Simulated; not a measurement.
# The cost of calculations on SiH5

SiH5 has 6 atoms, and is taken here as neutral and with spin multiplicity 2. A run at the CCSD(T)/def2-TZVPP level (112 basis functions) needed 5.5 s, on 2 threads of an Arm Neoverse V2. Every run below took under ten seconds.

Neighbour distances: Si–H 1.49 Å, H–H 0.75 Å. No bond of normal length joins H2 and SiH3, which come within 3.47 Å. Single points, computed with an electronic-structure code. Settings: unrestricted. Each one ran with 2 threads of an Arm Neoverse V2.

| Method | Basis | Energy (hartree) | Correlation energy (hartree) | Wall time | Notes |
| --- | --- | --- | --- | --- | --- |
| LDA | def2-TZVPP (112 functions) | −291.16933 | – | 0.50 s |  |
| PBE-D4 | def2-TZVPP (112 functions) | −292.24515 | – | 1.0 s |  |
| B97M-V | def2-TZVPP (112 functions) | −292.33196 | – | 3.9 s |  |
| r²SCAN-D4 | def2-TZVPP (112 functions) | −292.37935 | – | 2.1 s |  |
| B3LYP-D4 | def2-TZVPP (112 functions) | −292.44584 | – | 0.95 s |  |
| PBE0-D4 | def2-TZVPP (112 functions) | −292.27940 | – | 1.1 s |  |
| ωB97M-V | def2-TZVPP (112 functions) | −292.35853 | – | 3.2 s |  |
| B2PLYP | def2-TZVPP (112 functions) | −292.27942 | – | 1.4 s | 5 frozen orbitals |
| MP2 | def2-QZVPP (220 functions) | −291.93772 | −0.15847 | 2.9 s | 5 frozen orbitals |
| RPA@PBE | def2-TZVPP (112 functions) | −292.09342 | −0.34170 | 1.2 s | 5 frozen orbitals |
| CCSD(T) | def2-TZVPP (112 functions) | −291.95617 | −0.18661 | 5.5 s | 5 frozen orbitals |

No ratio to PBE-D4/def2-TZVPP is drawn for the higher levels, because of different settings or searches for a lower state.

The CCSD(T)/def2-TZVPP run was launched with `dft run in.yaml --threads 2 --pin off --events-out ev --progress --plain --max-ram 4352MiB`.

Each time is the wall time of a single run on a host shared with other jobs, which makes it rough. The program was a development build of December 2026, and later builds may differ in speed. Unless noted, its times include a search for a lower state from other starts. The results hold for the settings shown, and need not be converged.
